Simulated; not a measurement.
The cost of calculations on BSiH6O

BSiH6O has 9 atoms, and is taken here as neutral and with spin multiplicity 2. A geometry optimisation at the B3LYP-D4/6-31G* level (61 basis functions) finished in 18 s, on 1 thread of an Arm Neoverse V2.

Neighbour distances at the start: B–O 1.35 Å, Si–H 1.49 Å, O–H 0.97 Å, B–H 1.20 Å. No bond of normal length joins BH3O and SiH3, which come within 2.67 Å. Geometry optimisation, computed with an electronic-structure code. Settings: 6-31G* (61 functions); unrestricted. B3LYP-D4 took 18 s on 1 thread of an Arm Neoverse V2. Result: energy −393.14354 hartree, dipole 1.59 D.

Neighbour distances at the start: B–O 1.35 Å, Si–H 1.49 to 1.50 Å, O–H 0.96 Å, B–H 1.20 to 1.21 Å. No bond of normal length joins BH3O and SiH3, which come within 2.66 Å. Geometry optimisation, computed with an electronic-structure code. Settings: def2-SVP (76 functions); unrestricted. r²SCANh took 49 s on 4 threads of an Arm Neoverse V2. Result: energy −392.87900 hartree, dipole 1.27 D.

The B3LYP-D4/6-31G* run was launched with:
    dft run input.yaml --threads 1 --pin off --max-ram 2048MiB --backend cpu --events-out ev --progress --plain --runs-dir out

Times are wall-clock times, each measured once on a shared host, where other jobs can slow it. The program was a development build of December 2026, and later builds may differ in speed. Unless noted, its times include a search for a lower state from other starts. Results belong to these settings; their convergence is not shown here.
